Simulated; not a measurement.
# The cost of calculations on Rb3NaO2

The system is a periodic cell of composition Rb3NaO2. A run at the r²SCAN level (6 atoms, 6×8×6 k mesh) finished in 3.1 min, on 1 thread of an Intel Xeon at 2.5 GHz (Skylake/Cascade Lake). Every run below took under five minutes.

Cell: 6 atoms, edges of 6.216, 4.171 and 6.282 Å, angles of 90°, 98.4° and 90°, 26.85 Å³ per atom. Single points, computed with an electronic-structure code. Settings: a 6×8×6 k mesh; no spin polarisation. Each run used 1 thread of an Intel Xeon at 2.5 GHz (Skylake/Cascade Lake).
- PBE (plane waves to 420 eV with PAW; started from an earlier run; also analysis of states): 88 s; gap 0.61 eV
- r²SCAN (plane waves to 500 eV with PAW; also forces and stress): 3.1 min; gap 0.93 eV, pressure −1.1 GPa, largest force 0.047 eV/Å

No cost ratio is given, since the runs differ in settings.

The r²SCAN run was launched with `dft run input.yaml --threads 1 --pin off --max-ram 2560MiB --backend cpu --events-out ev --progress --plain --runs-dir out`.

Each time is the wall time of a single run on a host shared with other jobs, which makes it rough. The program was a development build of December 2026, and later builds may differ in speed. Gaps are read on the k mesh, which can miss the band edges. The results hold for the settings shown, and need not be converged.
